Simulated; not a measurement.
# C3H4Mg at 2 levels of theory: results, times and hardware

C3H4Mg has 8 atoms, and is taken here as neutral and with spin multiplicity 1. A run at the r²SCAN-D4/def2-SVP level (80 basis functions) finished in 2.2 s, on 2 threads of an Intel Xeon at 2.5 GHz (Skylake/Cascade Lake). Every run below took under ten seconds.

Neighbour distances: Mg–C 2.06 Å, C–C 1.32 to 1.51 Å, C–H 1.09 to 1.10 Å. Single points, run with an electronic-structure code. Hardware for each run: 2 threads of an Intel Xeon at 2.5 GHz (Skylake/Cascade Lake).
- r²SCAN-D4 (def2-SVP, 80 functions; no search from other starts): 2.2 s; energy −316.40686 hartree, HOMO–LUMO gap 1.32 eV
- HF (STO-3G, 28 functions): 0.33 s; energy −311.44045 hartree

No cost ratio is given, since the runs differ in settings.

The r²SCAN-D4/def2-SVP run was launched with `dft run input.yaml --threads 2 --pin off --max-ram 4350MiB --events-out events.jsonl --progress --plain --runs-dir runs`.

Times are wall-clock times, each measured once on a host shared with other jobs, which makes it rough. The times of the program are those of a development build of December 2026. Unless noted, its times include a search for a lower state from other starts. The results hold for the settings shown, and need not be converged.
